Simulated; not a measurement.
How long does r²SCAN take for Si2HO2ClF?

Si2HO2ClF (SMILES O=[Si]O[SiH](F)Cl) has 7 atoms, and is taken here as neutral and with spin multiplicity 2. A run at the r²SCAN-D4/def2-SVP level (101 basis functions) needed 2.5 s, on 2 threads of an Intel Xeon Platinum 8488C (Sapphire Rapids). Every run below took under ten seconds.

Neighbour distances: Si–Cl 1.98 Å, Si–F 1.60 Å, Si–O 1.51 to 1.62 Å, Si–H 1.44 Å. Single points, computed with an electronic-structure code. Settings: unrestricted. Each one ran with 2 threads of an Intel Xeon Platinum 8488C (Sapphire Rapids).

Method     Basis                     Energy (hartree)  Wall time  Notes
r²SCAN-D4  def2-SVP (101 functions)  −1289.52194       2.5 s      no search from other starts
HF         STO-3G (43 functions)     −1272.14257       1.1 s

No cost ratio is given, since the runs differ in settings.

The r²SCAN-D4/def2-SVP run was launched with:
    dft run input.yaml --threads 2 --pin off --max-ram 4350MiB --events-out events.jsonl --progress --plain --runs-dir runs

Times are wall-clock times, each measured once on a shared host, where other jobs can slow it. The times of the program are those of a development build of December 2026. Unless noted, its times include a search for a lower state from other starts. The results hold for the settings shown, and need not be converged.
